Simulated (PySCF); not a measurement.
# C3H10GeO3S: results and run times by method

C3H10GeO3S (SMILES C[O][GeH2][O]CS(C)=O) has 18 atoms, and is taken here as neutral and with spin multiplicity 1. An NMR calculation at the PBE0/pcSseg-1 level (217 basis functions) finished in 75 s in PySCF, on 1 thread of an Intel Xeon at 2.7 GHz.

Neighbour distances include: Ge–O 1.79 to 1.85 Å, S–O 1.53 Å, C–S 1.80 to 1.87 Å, C–O 1.35 to 1.39 Å. NMR calculations, run with PySCF 2.14.0 (with in-house routines). Settings: pcSseg-1 (217 functions); density fitting. Each run used 1 thread of an Intel Xeon at 2.7 GHz.
- PBE0 (also field gradients): 75 s; mean C shielding 128.6 ppm, mean H shielding 27.55 ppm, HOMO–LUMO gap 7.27 eV
- WP04: 83 s; mean C shielding 114.6 ppm, mean H shielding 28.03 ppm, HOMO–LUMO gap 6.24 eV

No cost ratio is given, since the runs differ in settings.

Times are wall-clock times, each measured once on a shared host, where other jobs can slow it. The results hold for the settings shown, and need not be converged.
